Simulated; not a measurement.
# BSi2H5OClF: results and run times by method

BSi2H5OClF (SMILES OB[Si](F)([SiH3])Cl) has 11 atoms, and is taken here as neutral and with spin multiplicity 1. A run at the CCSD(T)/def2-TZVPP level (289 basis functions) took 5.8 min, on 4 threads of an Arm Neoverse V2.

Neighbour distances include: Si–Cl 2.07 Å, Si–Si 2.34 Å, Si–F 1.61 Å, B–Si 2.03 Å. Single points, run with an electronic-structure code. Each one ran with 4 threads of an Arm Neoverse V2.

| Method | Basis | Energy (hartree) | Correlation energy (hartree) | HOMO–LUMO gap (eV) | Dipole (D) | Wall time | Notes |
| --- | --- | --- | --- | --- | --- | --- | --- |
| PBE-D4 | def2-TZVPP (289 functions) | −1241.68021 | – | 3.78 | 3.11 | 2.9 s | also forces |
| r²SCAN-D4 | def2-TZVPP (289 functions) | −1242.20458 | – | 4.28 | 3.13 | 6.5 s | also forces |
| PBE0-D4 | def2-TZVPP (289 functions) | −1241.78087 | – | 5.91 | – | 4.5 s |  |
| ωB97M-V | def2-TZVPP (289 functions) | −1242.25160 | – | 9.91 | 3.16 | 16 s | also forces |
| ωB97X-V | def2-TZVPP (289 functions) | −1242.15742 | – | 10.38 | – | 11 s |  |
| B2PLYP | def2-TZVPP (289 functions) | −1241.88206 | – | – | – | 7.5 s | 18 frozen orbitals |
| MP2 | def2-QZVPP (531 functions) | −1240.68430 | −1.10105 | – | – | 31 s | 18 frozen orbitals |
| CCSD(T) | def2-TZVPP (289 functions) | −1240.65206 | −1.10905 | – | – | 5.8 min | 18 frozen orbitals |

With matching settings and hardware, r²SCAN-D4/def2-TZVPP took about 2.2 times as long as PBE-D4/def2-TZVPP, and ωB97M-V/def2-TZVPP about 5.3 times. No ratio to PBE-D4/def2-TZVPP is drawn for the other higher levels, since the runs differ in settings.

The CCSD(T)/def2-TZVPP run was launched with `dft run in.yaml --threads 4 --pin off --events-out ev --progress --plain --max-ram 10444MiB`.

Times are wall-clock times, each measured once on a host shared with other jobs, which makes it rough. The times of the program are those of a development build of December 2026. Unless noted, its times include a search for a lower state from other starts. Results belong to these settings; their convergence is not shown here.
